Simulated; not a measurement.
# RbAcSe2 at 3 levels of theory: results, times and hardware

The system is a crystal of composition RbAcSe2. A run at the r²SCAN level (4 atoms, 6×6×6 k mesh) finished in 30 s, on 2 threads of an Arm Neoverse V1. Every run below took under a minute.

Cell: 4 atoms, space group R-3m, edges of 8.468 Å, angles of 31.6°, 37.07 Å³ per atom. Single points with forces, stress and populations, run with an electronic-structure code. Settings: plane waves to 600 eV with PAW; a 6×6×6 k mesh; no spin polarisation. Each one ran with 2 threads of an Arm Neoverse V1.

| Method | Gap (eV) | Pressure (GPa) | Largest force (eV/Å) | Wall time | Notes |
| --- | --- | --- | --- | --- | --- |
| LDA | 2.36 | −2.8 | 0.182 | 14 s |  |
| PBEsol | 2.42 | −1.7 | 0.141 | 16 s |  |
| r²SCAN | 2.92 | −0.3 | 0.021 | 30 s | also fields on a grid |

No ratio to LDA is drawn for r²SCAN, since the runs differ in settings. From LDA to r²SCAN the gap goes from 2.36 to 2.92 eV.

The r²SCAN run was launched with `dft run input.yaml --threads 2 --pin off --max-ram 3072MiB --backend cpu --events-out ev --progress --plain --runs-dir out`.

Each time is the wall time of a single run on a shared host, where other jobs can slow it. The program was a development build of December 2026, and later builds may differ in speed. Gaps are read on the k mesh, which can miss the band edges. Results belong to these settings; their convergence is not shown here.
